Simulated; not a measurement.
# CHCl2Si: results and run times by method

CHCl2Si has 5 atoms, and is taken here with a charge of +1 and with spin multiplicity 1. A run at the CCSD(T)/def2-TZVPP level (171 basis functions) took 34 s, on 2 threads of an Arm Neoverse V2.

Neighbour distances: Si–Cl 1.99 Å, C–Cl 1.62 Å, C–H 1.20 Å. No bond of normal length joins SiCl and CHCl, which come within 1.99 Å. Single points, computed with an electronic-structure code. Settings: def2-TZVPP (171 functions). Each run used 2 threads of an Arm Neoverse V2.

| Method | Energy (hartree) | Correlation energy (hartree) | HOMO–LUMO gap (eV) | Wall time | Notes |
| --- | --- | --- | --- | --- | --- |
| PBE-D4 | −1247.66872 | – | – | 2.0 s |  |
| r²SCAN-D4 | −1248.11224 | – | – | 4.4 s |  |
| B3LYP-D4 | −1248.28324 | – | – | 2.7 s |  |
| PBE0-D4 | −1247.75165 | – | 3.44 | 3.0 s |  |
| ωB97M-V | −1248.14886 | – | – | 8.5 s |  |
| CCSD(T) | −1246.71246 | −0.69691 | – | 34 s | 16 frozen orbitals |

With matching settings and hardware, r²SCAN-D4 took about 2.2 times as long as PBE-D4, ωB97M-V about 4.2 times and CCSD(T) about 17 times.

The CCSD(T) run was launched with `dft run in.yaml --threads 2 --pin off --events-out ev --progress --plain --max-ram 4352MiB`.

Times are wall-clock times, each measured once on a shared host, where other jobs can slow it. The program was a development build of December 2026, and later builds may differ in speed. Unless noted, its times include a search for a lower state from other starts. Results belong to these settings; their convergence is not shown here.
